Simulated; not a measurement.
# What PBEsol and B3LYP cost for C4H3Se

C4H3Se (SMILES [c]1ccc[se]1) has 8 atoms, and is taken here as neutral and with spin multiplicity 4, which need not be its ground state. A run at the B3LYP/6-31G* level (101 basis functions) finished in 36 s, on 1 thread of an Arm Neoverse V1. Every run below took under a minute.

Neighbour distances: C–Se 1.84 to 1.87 Å, C–C 1.34 to 1.43 Å, C–H 1.08 Å. Single points, computed with an electronic-structure code. Settings: unrestricted.
- PBEsol-D4 (6-31G, 69 functions): 4.9 s on 4 threads of an Arm Neoverse V2; energy −2552.30124 hartree
- HF (STO-3G, 41 functions): 2.1 s on 1 thread of an Arm Neoverse V1; energy −2524.71911 hartree
- B3LYP (6-31G*, 101 functions): 36 s on 1 thread of an Arm Neoverse V1; energy −2555.27273 hartree

No ratio to PBEsol-D4/6-31G is drawn for B3LYP/6-31G*, since the runs differ in hardware and settings. ⟨S²⟩ of the unrestricted determinant reaches 4.09, against 3.75 for a pure spin state.

The B3LYP/6-31G* run was launched with `dft run input.yaml --threads 1 --pin off --max-ram 2610MiB --events-out events.jsonl --progress --plain --runs-dir runs`.

Each time is the wall time of a single run on a shared host, where other jobs can slow it. The times of the program are those of a development build of December 2026. Unless noted, its times include a search for a lower state from other starts. The results hold for the settings shown, and need not be converged.
